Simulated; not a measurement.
# AlSi2H5F2 at 4 levels of theory: results, times and hardware

AlSi2H5F2 (SMILES [F][Al]([F])[SiH2][SiH3]) has 10 atoms, and is taken here as neutral and with spin multiplicity 1. A run at the CCSD(T)/def2-SVP level (107 basis functions) needed 6.9 s, on 1 thread of an AMD EPYC 9R45 (Zen 5).

Neighbour distances: Si–Si 2.36 Å, Al–Si 2.43 Å, Al–F 1.66 Å, Si–H 1.49 Å. Single points, computed with an electronic-structure code. Each run used 1 thread of an AMD EPYC 9R45 (Zen 5).
- PBE0 (def2-TZVPD, 254 functions; also forces): 9.6 s; energy −1023.82631 hartree, HOMO–LUMO gap 6.67 eV, dipole 2.26 D
- MP2 (def2-TZVPP, 258 functions; 17 frozen orbitals): 6.0 s; energy −1022.67635 hartree, correlation energy −0.82587 hartree
- CCSD(T) (def2-SVP, 107 functions; 17 frozen orbitals): 6.9 s; energy −1021.99602 hartree, correlation energy −0.69614 hartree

No ratio to PBE0/def2-TZVPD is drawn for MP2/def2-TZVPP or CCSD(T)/def2-SVP, since the runs differ in settings.

Another geometry was used too. Neighbour distances: Si–Si 2.33 Å, Al–Si 2.40 Å, Al–F 1.66 Å, Si–H 1.46 to 1.48 Å. Single point, run with an electronic-structure code. Settings: def2-SVP (107 functions); no search from other starts. r²SCAN-D4 took 1.4 s on 1 thread of an AMD EPYC 9R45 (Zen 5). Result: energy −1023.66837 hartree, HOMO–LUMO gap 5.66 eV.

The CCSD(T)/def2-SVP run was launched with `dft run input.yaml --threads 1 --pin off --max-ram 2610MiB --events-out events.jsonl --progress --plain --runs-dir runs`.

Each time is the wall time of a single run on a shared host, where other jobs can slow it. The times of the program are those of a development build of December 2026. Unless noted, its times include a search for a lower state from other starts. The results hold for the settings shown, and need not be converged.
